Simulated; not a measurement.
How long does CCSD(T) take for CH8N2SSi?

CH8N2SSi (SMILES CN[SiH](N)S) has 13 atoms, and is taken here as neutral and with spin multiplicity 1. A run at the CCSD(T)/def2-TZVPP level (289 basis functions) needed 4.1 min, on 4 threads of an Arm Neoverse V1. Every run below took under five minutes.

Neighbour distances include: Si–S 2.15 Å, Si–N 1.70 to 1.71 Å, C–N 1.45 Å, S–H 1.34 Å. Single points, computed with an electronic-structure code. Hardware for each run: 4 threads of an Arm Neoverse V1.

Method     Basis                       Energy (hartree)  Correlation energy (hartree)  HOMO–LUMO gap (eV)  Dipole (D)  Wall time  Notes
PBE-D4     def2-TZVPP (289 functions)  −839.77946        –                             5.19                1.66        3.1 s      also forces
r²SCAN-D4  def2-TZVPP (289 functions)  −840.14982        –                             5.86                1.68        6.0 s      also forces
PBE0-D4    def2-TZVPP (289 functions)  −839.85743        –                             7.40                –           4.0 s
ωB97M-V    def2-TZVPP (289 functions)  −840.17437        –                             11.30               1.64        14 s       also forces
ωB97X-V    def2-TZVPP (289 functions)  −840.13598        –                             11.79               –           10 s
B2PLYP     def2-TZVPP (289 functions)  −839.91307        –                             –                   –           7.0 s      13 frozen orbitals
MP2        def2-QZVPP (551 functions)  −839.07175        −0.97255                      –                   –           29 s       13 frozen orbitals
CCSD(T)    def2-TZVPP (289 functions)  −839.06824        −0.99743                      –                   –           4.1 min    13 frozen orbitals

With matching settings and hardware, r²SCAN-D4/def2-TZVPP took about 1.9 times as long as PBE-D4/def2-TZVPP, and ωB97M-V/def2-TZVPP about 4.5 times. No ratio to PBE-D4/def2-TZVPP is drawn for the other higher levels, since the runs differ in settings.

The CCSD(T)/def2-TZVPP run was launched with:
    dft run in.yaml --threads 4 --pin off --events-out ev --progress --plain --max-ram 10444MiB

Each time is the wall time of a single run on a host shared with other jobs, which makes it rough. The times of the program are those of a development build of December 2026. Unless noted, its times include a search for a lower state from other starts. The results hold for the settings shown, and need not be converged.
